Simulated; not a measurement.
# What BLYP and CCSD(T) cost for C7Ge

C7Ge has 8 atoms, and is taken here with a charge of +1 and with spin multiplicity 2. A run at the CCSD(T)/def2-SVP level (130 basis functions) needed 1.9 min, on 4 threads of an Arm Neoverse V2, building on an earlier run. Every run below took under five minutes.

Neighbour distances: Ge–C 1.96 Å, C–C 1.31 to 1.46 Å. Single points, computed with an electronic-structure code. Settings: unrestricted; no search from other starts; started from an earlier run. Each run used 4 threads of an Arm Neoverse V2.

| Method | Basis | Energy (hartree) | Correlation energy (hartree) | Wall time | Notes |
| --- | --- | --- | --- | --- | --- |
| BLYP-D4 | def2-TZVP (265 functions) | −2343.18072 | – | 7.5 s |  |
| revPBE-D4 | def2-TZVP (265 functions) | −2342.98246 | – | 7.5 s |  |
| r²SCAN-D4 | def2-TZVP (265 functions) | −2342.98957 | – | 36 s |  |
| PBE0-D4 | def2-TZVP (265 functions) | −2342.56322 | – | 30 s |  |
| B2PLYP | def2-TZVP (265 functions) | −2342.54060 | – | 22 s | 16 frozen orbitals |
| MP2 | def2-TZVP (265 functions) | −2340.98500 | −1.09739 | 15 s | 16 frozen orbitals |
| CCSD(T) | def2-SVP (130 functions) | −2340.38849 | −1.05922 | 1.9 min | 16 frozen orbitals |

No ratio to BLYP-D4/def2-TZVP is drawn for the higher levels, because of different settings or a start from an earlier run. ⟨S²⟩ of the unrestricted determinant reaches 2.31, against 0.75 for a pure spin state. The T1 diagnostic reaches 0.063, so coupled cluster is less dependable here than usual.

The CCSD(T)/def2-SVP run was launched with `dft run in.yaml --threads 4 --pin off --events-out ev --progress --plain --max-ram 4787MiB`.

Each time is the wall time of a single run on a shared host, where other jobs can slow it. The times of the program are those of a development build of December 2026. Results belong to these settings; their convergence is not shown here.
